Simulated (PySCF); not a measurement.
# C5H8: results and run times by method

C5H8 (SMILES CC1(C)[CH][CH+]1) has 13 atoms, and is taken here with a charge of +1 and with spin multiplicity 2. A run at the ωB97X-D3(BJ)/ma-def2-TZVP level (223 basis functions) took 19 s in PySCF, on 1 thread of an Arm Neoverse V1. Every run below took under a minute.

Neighbour distances: C–C 1.29 to 1.54 Å, C–H 1.09 to 1.11 Å. Single points, run with PySCF 2.14.0 (with in-house routines). Settings: unrestricted; density fitting. Each run used 1 thread of an Arm Neoverse V1.

| Method | Basis | Energy (hartree) | Wall time | Notes |
| --- | --- | --- | --- | --- |
| BHandHLYP | aug-pcseg-1 (187 functions) | −194.76221 | 14 s |  |
| TPSSh-D3(BJ) | cc-pVDZ (110 functions) | −194.97740 | 19 s |  |
| ωB97X-D3(BJ) | ma-def2-TZVP (223 functions) | −195.19332 | 19 s | continuum solvent, dimethylsulfoxide |

No ratio to BHandHLYP/aug-pcseg-1 is drawn for TPSSh-D3(BJ)/cc-pVDZ or ωB97X-D3(BJ)/ma-def2-TZVP, since the runs differ in settings.

Times are wall-clock times, each measured once on a shared host, where other jobs can slow it. Results belong to these settings; their convergence is not shown here.
